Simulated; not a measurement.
Timings for C4H3BClF: r²SCAN, CCSD(T) and more

C4H3BClF (SMILES FB1C=CC=C1Cl) has 10 atoms, and is taken here as neutral and with spin multiplicity 1. A run at the CCSD(T)/def2-SVP level (117 basis functions) took 8.7 s, on 2 threads of an Intel Xeon 6975P-C (Granite Rapids). Every run below took under ten seconds.

Neighbour distances include: C–Cl 1.72 Å, B–F 1.33 Å, C–C 1.36 to 1.51 Å, B–C 1.57 to 1.61 Å. Single points, computed with an electronic-structure code. Each run used 2 threads of an Intel Xeon 6975P-C (Granite Rapids).

Method   Basis                       Energy (hartree)  Correlation energy (hartree)  Wall time  Notes
MP2      def2-TZVPP (270 functions)  −738.11943        −1.14254                      6.6 s      11 frozen orbitals
CCSD(T)  def2-SVP (117 functions)    −737.48096        −0.98312                      8.7 s      11 frozen orbitals

No ratio is drawn from the two times, since the runs differ in settings.

Another geometry was used too. Neighbour distances include: C–Cl 1.71 Å, B–F 1.31 Å, C–C 1.34 to 1.48 Å, B–C 1.57 to 1.60 Å. Single point, run with an electronic-structure code. Settings: def2-SVP (117 functions); no search from other starts. r²SCAN-D4 took 1.1 s on 2 threads of an Intel Xeon 6975P-C (Granite Rapids). Result: energy −738.60162 hartree, HOMO–LUMO gap 2.03 eV.

The CCSD(T)/def2-SVP run was launched with:
    dft run input.yaml --threads 2 --pin off --max-ram 5220MiB --events-out events.jsonl --progress --plain --runs-dir runs

Each time is the wall time of a single run on a shared host, where other jobs can slow it. The times of the program are those of a development build of December 2026. Unless noted, its times include a search for a lower state from other starts. The results hold for the settings shown, and need not be converged.
